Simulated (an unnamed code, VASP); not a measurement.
# What PBE and r²SCAN cost for La3AgGeS7

The system is a periodic cell of composition La3AgGeS7. A run at the r²SCAN level (24 atoms, 3×3×5 k mesh) finished in 5.8 min in the unnamed code, on 1 thread of an Arm Neoverse V1.

Cell: 24 atoms, space group P6_3, edges of 10.522, 10.522 and 5.898 Å, angles of 90°, 90° and 120°, 23.57 Å³ per atom. Single points with forces, stress, populations and field gradients, computed with the unnamed code. Settings: a 3×3×5 k mesh; no spin polarisation. Each one ran with 1 thread of an Arm Neoverse V1.
- PBE (plane waves to 420 eV with PAW): 2.6 min; gap 1.97 eV, pressure −0.3 GPa, largest force 0.087 eV/Å
- r²SCAN (plane waves to 500 eV with PAW; also fields on a grid): 5.8 min; gap 2.29 eV, pressure −1.0 GPa, largest force 0.319 eV/Å

No cost ratio is given, since the runs differ in settings.

The cell is the same as above. Single point with forces, stress and field gradients, run with VASP 6.6.1. Settings: plane waves to 450 eV with PAW (Ag, Ge_d, La, S); a 3×3×5 k mesh; no spin polarisation. r²SCAN result: gap 2.29 eV, pressure −1.3 GPa, largest force 0.322 eV/Å.

The r²SCAN (unnamed code) run was launched with `dft run input.yaml --threads 1 --pin off --max-ram 2560MiB --backend cpu --events-out ev --progress --plain --runs-dir out`.

Times are wall-clock times, each measured once on a shared host, where other jobs can slow it. The unnamed code was a development build of December 2026, and later builds may differ in speed. Gaps are read on the k mesh, which can miss the band edges. Results belong to these settings; their convergence is not shown here.
